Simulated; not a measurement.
How long does CCSD(T) take for C4H8Sn?

C4H8Sn (SMILES C#C[CH](C)[SnH3]) has 13 atoms, and is taken here as neutral and with spin multiplicity 1. A run at the CCSD(T)/def2-TZVPP level (286 basis functions) finished in 11 s, on one NVIDIA H100 GPU and 2 threads of an AMD EPYC 7R13 (Zen 3).

Neighbour distances: Sn–C 2.18 Å, C–C 1.20 to 1.53 Å, Sn–H 1.70 to 1.71 Å, C–H 1.06 to 1.09 Å. Single points, computed with an electronic-structure code. Settings: core potential. Each run used one NVIDIA H100 GPU and 2 threads of an AMD EPYC 7R13 (Zen 3).

Method     Basis                       Energy (hartree)  Correlation energy (hartree)  HOMO–LUMO gap (eV)  Dipole (D)  Wall time  Notes
PBE-D4     def2-TZVPP (286 functions)  −371.28148        –                             5.09                0.76        2.2 s      also forces
r²SCAN-D4  def2-TZVPP (286 functions)  −371.48063        –                             5.61                0.78        2.4 s      also forces
B3LYP-D4   def2-TZVPP (286 functions)  −371.59932        –                             6.53                0.74        2.5 s      also forces
PBE0-D4    def2-TZVPP (286 functions)  −371.31323        –                             6.97                –           1.7 s
ωB97X-V    def2-TZVPP (286 functions)  −371.43541        –                             10.97               –           2.7 s
B2PLYP     def2-TZVPP (286 functions)  −371.14126        –                             –                   –           4.7 s      8 frozen orbitals
MP2        def2-QZVPP (550 functions)  −370.69580        −1.24442                      –                   –           5.5 s      8 frozen orbitals
CCSD(T)    def2-TZVPP (286 functions)  −370.51077        −1.06797                      –                   –           11 s       8 frozen orbitals

No ratio to PBE-D4/def2-TZVPP is drawn for the higher levels, because of different settings or a GPU on a shared host.

The CCSD(T)/def2-TZVPP run was launched with:
    dft run in.yaml --threads 2 --pin off --events-out ev --progress --plain --max-ram 20480MiB --backend cuda --devices 0, --max-vram 18GiB

Each time is the wall time of a single run on a shared host, where other jobs can slow it. Other jobs may have used the GPU too. The times of the program are those of a development build of December 2026. Unless noted, its times include a search for a lower state from other starts. The results hold for the settings shown, and need not be converged.
